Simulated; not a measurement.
Timings for LiSiH3Se: PBE0 and CCSD(T)

LiSiH3Se (SMILES [Li-]1[SiH2][SeH+]1) has 6 atoms, and is taken here as neutral and with spin multiplicity 1. A run at the CCSD(T)/def2-TZVPP level (151 basis functions) finished in 22 s, on 2 threads of an Arm Neoverse V2. Every run below took under a minute.

Neighbour distances include: Si–Se 2.49 Å, Li–Se 2.49 Å, Li–Si 2.42 Å, Se–H 1.47 Å. Single points, computed with an electronic-structure code. Each run used 2 threads of an Arm Neoverse V2.

Method   Basis                       Energy (hartree)  Correlation energy (hartree)  HOMO–LUMO gap (eV)  Dipole (D)  Wall time  Notes
PBE0     def2-TZVPD (144 functions)  −2699.97336       –                             4.30                5.11        2.7 s      also forces
CCSD(T)  def2-TZVPP (151 functions)  −2698.49845       −0.49712                      –                   –           22 s       14 frozen orbitals

No cost ratio is given, since the runs differ in settings.

The CCSD(T)/def2-TZVPP run was launched with:
    dft run input.yaml --threads 2 --pin off --max-ram 4350MiB --events-out events.jsonl --progress --plain --runs-dir runs

Each time is the wall time of a single run on a host shared with other jobs, which makes it rough. The times of the program are those of a development build of December 2026. Unless noted, its times include a search for a lower state from other starts. The results hold for the settings shown, and need not be converged.
